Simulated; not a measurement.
# What r²SCAN and PBE0 cost for C2H9AlN

C2H9AlN (SMILES [CH3][Al]([CH3])[NH3+]) has 13 atoms, and is taken here with a charge of +1 and with spin multiplicity 3, which need not be its ground state. A run at the PBE0/def2-TZVPD level (235 basis functions) finished in 14 s, on 2 threads of an Intel Xeon at 2.7 GHz. Every run below took under a minute.

Neighbour distances: Al–N 2.03 Å, Al–C 1.92 Å, N–H 1.03 Å, C–H 1.10 Å. Single point, computed with an electronic-structure code. Settings: def2-TZVPD (235 functions); unrestricted. PBE0 took 14 s on 2 threads of an Intel Xeon at 2.7 GHz. Result: energy −378.21091 hartree.

Another geometry was used too. Neighbour distances: Al–N 2.08 Å, Al–C 1.96 to 1.97 Å, N–H 1.02 Å, C–H 1.10 Å. Single point, computed with an electronic-structure code. Settings: def2-SVP (105 functions); unrestricted; no search from other starts. r²SCAN-D4 took 3.9 s on 2 threads of an Intel Xeon at 2.7 GHz. Result: energy −378.14402 hartree.

The PBE0/def2-TZVPD run was launched with `dft run input.yaml --threads 2 --pin off --max-ram 4350MiB --events-out events.jsonl --progress --plain --runs-dir runs`.

Each time is the wall time of a single run on a host shared with other jobs, which makes it rough. The program was a development build of December 2026, and later builds may differ in speed. Unless noted, its times include a search for a lower state from other starts. Results belong to these settings; their convergence is not shown here.
